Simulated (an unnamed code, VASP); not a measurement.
# Timings for CsLuF4: PBEsol and r²SCAN

The system is a crystal of composition CsLuF4. A relaxation of cell and atoms at the r²SCAN+rVV10 level (6 atoms, 4×4×6 k mesh) took 3.0 h in VASP, with 1 MPI rank on an Intel Xeon.

Starting cell: 6 atoms, space group Cmmm, edges of 6.148, 6.148 and 3.540 Å, angles of 90°, 90° and 91°, 22.29 Å³ per atom. Relaxation of cell and atoms, run with VASP 6.6.1. Settings: plane waves to 660 eV with PAW (Cs_sv, F, Lu); a 4×4×6 k mesh; no spin polarisation. r²SCAN+rVV10 took 3.0 h with 1 MPI rank on an Intel Xeon. Result: relaxed volume 22.07 Å³/atom, gap 5.79 eV.

The time of r²SCAN+rVV10 includes a first relaxation with PBE, which took 57 min.

Starting cell: 6 atoms, space group Cmmm, edges of 5.504, 5.504 and 3.688 Å, angles of 90°, 90° and 91.4°, 18.61 Å³ per atom. Relaxation of cell and atoms, computed with the unnamed code. Settings: plane waves to 420 eV with PAW; a 4×4×6 k mesh; no spin polarisation; PBEsol. Result: relaxed volume 22.29 Å³/atom, gap 5.40 eV.

Each step of the r²SCAN+rVV10 run was launched with `mpirun -np 1 vasp_std > vasp.out`.

Each time is the wall time of a single run on a host shared with other jobs, which makes it rough. Gaps are read on the k mesh, which can miss the band edges. The results hold for the settings shown, and need not be converged.
